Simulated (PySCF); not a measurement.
# C5H12Si2: results and run times by method

C5H12Si2 (SMILES C#CC([SiH3])C(C)[SiH3]) has 19 atoms, and is taken here as neutral and with spin multiplicity 1. An NMR calculation at the mPW1PW91/6-31++G** level (206 basis functions) needed 91 s in PySCF, on 1 thread of an Intel Xeon Platinum 8488C (Sapphire Rapids). Every run below took under five minutes.

Neighbour distances: Si–C 1.91 to 1.92 Å, C–C 1.20 to 1.54 Å, Si–H 1.46 to 1.47 Å, C–H 1.05 to 1.10 Å. NMR calculations, run with PySCF 2.14.0 (with in-house routines). Settings: density fitting. Hardware for each run: 1 thread of an Intel Xeon Platinum 8488C (Sapphire Rapids).

| Method | Basis | Mean C shielding (ppm) | Mean H shielding (ppm) | HOMO–LUMO gap (eV) | Wall time | Notes |
| --- | --- | --- | --- | --- | --- | --- |
| mPW1PW91 | 6-31++G** (206 functions) | 154.7 | 29.09 | 7.14 | 91 s | continuum solvent, benzene; also field gradients |
| ωB97X | pcSseg-0 (95 functions) | 151.9 | 30.81 | 12.59 | 15 s |  |

No ratio is drawn from the two times, since the runs differ in settings.

Times are wall-clock times, each measured once on a shared host, where other jobs can slow it. The results hold for the settings shown, and need not be converged.
